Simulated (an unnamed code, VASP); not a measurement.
# How long does PBE0 take for LiTaGeO5?

The system is a crystal of composition LiTaGeO5. A run at the PBE0 level (16 atoms, 2×2×2 k mesh) finished in 21 min in VASP, on one NVIDIA H100 GPU and 4 MPI ranks on an AMD EPYC 7R13 (Zen 3).

Starting cell: 16 atoms, space group C2/c, edges of 5.553, 5.553 and 7.491 Å, angles of 109.7°, 109.7° and 94°, 12.53 Å³ per atom. Relaxations of cell and atoms, run with the unnamed code. Settings: no spin polarisation.

| Method | Basis | k mesh | Relaxed volume (Å³/atom) | Gap (eV) | Notes |
| --- | --- | --- | --- | --- | --- |
| PBE-D3(BJ) | PAW, 420 eV | 4×4×4 | 12.66 | 3.86 | also fields on a grid |
| r²SCAN | PAW (an earlier set), 500 eV | 2×2×2 | 12.53 | 4.38 |  |

Another cell: 16 atoms, space group C2/c, edges of 5.555, 5.555 and 7.489 Å, angles of 109.8°, 109.8° and 93.6°, 12.53 Å³ per atom. Single points with forces and stress, run with VASP 6.6.1. Settings: no spin polarisation.

| Method | Basis | k mesh | Gap (eV) | Pressure (GPa) | Largest force (eV/Å) | Wall time | Hardware | Notes |
| --- | --- | --- | --- | --- | --- | --- | --- | --- |
| r²SCAN | PAW (Ge_d, Li_sv, O, Ta_pv), 830 eV | 4×4×4 | 4.36 | 1.0 | 0.089 | 39 min | 1 MPI rank, Intel Xeon (Emerald Rapids) | also fields on a grid |
| PBE0 | PAW (Ge_d, Li_sv, O, Ta_pv), 650 eV | 2×2×2 | 6.22 | −1.1 | 0.134 | 21 min | 1 × NVIDIA H100 + 4 MPI ranks, AMD EPYC 7R13 (Zen 3) | PRECFOCK = Fast |

No cost ratio is given, since the runs differ in hardware and settings. The times of r²SCAN and PBE0 include a first step with PBE, which took 12 min and 3.7 min. A busy host probably lengthened the run of PBE0.

Each step of the PBE0 run was launched with `mpirun -np 4 vasp_std > vasp.out`.

Each time is the wall time of a single run on a shared host, where other jobs can slow it. Other jobs may have used the GPU too. The unnamed code was a development build of December 2026. Gaps are read on the k mesh, which can miss the band edges. The results hold for the settings shown, and need not be converged.
